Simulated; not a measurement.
# MnRu at 5 levels of theory: results, times and hardware

The system is a crystal of composition MnRu. A run at the r²SCAN50 level (2 atoms, 6×6×4 k mesh) needed 6.0 min, on one NVIDIA H100 GPU and 2 threads of an AMD EPYC 7R13 (Zen 3). Every run below took under ten minutes.

Cell: 2 atoms, space group P-6m2, edges of 2.625, 2.625 and 4.066 Å, angles of 90°, 90° and 120°, 12.13 Å³ per atom. Single points with forces and stress, computed with an electronic-structure code. Settings: spin-polarised.
- PBE (plane waves to 420 eV with PAW; 10×10×6 mesh; total moment held): 4.6 s on 2 threads of an Arm Neoverse V2; no gap, pressure 10.8 GPa, net moment 1.20 μB
- PBEsol (all-electron LAPW; 13×13×7 mesh; total moment held): 19 s on 1 thread of an AMD EPYC 9R45 (Zen 5); no gap, pressure −4.5 GPa, net moment 0.00 μB
- r²SCAN (plane waves to 500 eV with PAW; 12×12×7 mesh; also bands on a path and fields on a grid): 2.0 min on 2 threads of an AMD EPYC (Zen 3); no gap, pressure 28.7 GPa, net moment 2.80 μB
- r²SCAN50 (plane waves to 500 eV with PAW; 6×6×4 mesh): 6.0 min on one NVIDIA H100 GPU and 2 threads of an AMD EPYC 7R13 (Zen 3); no gap, pressure 56.8 GPa, net moment 3.47 μB

No ratio to PBE is drawn for r²SCAN or r²SCAN50, since the runs differ in hardware and settings.

The starting cell is the same as above. Relaxations of cell and atoms, computed with an electronic-structure code. Settings: plane waves to 420 eV with PAW.
- PBE (18×18×10 mesh; no spin polarisation): 43 s on 1 thread of an Arm Neoverse V2; relaxed volume 12.38 Å³/atom, no gap
- PBEsol0 (6×6×4 mesh; spin-polarised; also fields on a grid): 2.8 min on one NVIDIA H100 GPU and 2 threads of an AMD EPYC 7R13 (Zen 3); relaxed volume 11.54 Å³/atom, no gap, net moment 0.06 μB

No ratio is drawn from the two times, since the runs differ in hardware and settings.

The r²SCAN run was launched with `dft run input.yaml --threads 2 --pin off --max-ram 5632MiB --backend cpu --events-out ev --progress --plain --runs-dir out`.

Times are wall-clock times, each measured once on a shared host, where other jobs can slow it. Other jobs may have used the GPU too. The program was a development build of December 2026, and later builds may differ in speed. With spin, its times can include a search for a lower state. The 6×6×4 mesh is coarse, and a denser one would cost more. Some runs may not have reached the lowest state. The results hold for the settings shown, and need not be converged.
